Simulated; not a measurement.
# What r²SCAN and HSE06 cost for Mg13Zn3Si16P32

The system is a periodic cell of composition Mg13Zn3Si16P32. A run at the HSE06 level (64 atoms, 1×1×1 k mesh) took 19 s, on one NVIDIA GB300 GPU and 8 threads of an Arm Neoverse V2.

Cell: 64 atoms, space group P1, edges of 11.273, 11.277 and 10.253 Å, angles of 90°, 20.37 Å³ per atom. Single points with forces, populations and analysis of states, computed with an electronic-structure code. Settings: a 1×1×1 k mesh; no spin polarisation. Each run used one NVIDIA GB300 GPU and 8 threads of an Arm Neoverse V2.
- r²SCAN (plane waves to 500 eV with PAW): 5.9 s; gap 1.54 eV, largest force 0.274 eV/Å
- HSE06 (plane waves to 420 eV with PAW): 19 s; gap 1.96 eV, largest force 0.449 eV/Å

No cost ratio is given, since the runs differ in settings.

The HSE06 run was launched with `dft run in.yaml --threads 8 --pin off --max-ram 118750MiB --runs-dir r --events-out ev --progress --plain --backend cuda --devices 0,`.

Times are wall-clock times, each measured once on a shared host, where other jobs can slow it. Other jobs may have used the GPU too. The program was a development build of December 2026, and later builds may differ in speed. Gaps are read on the k mesh, which can miss the band edges. The results hold for the settings shown, and need not be converged.
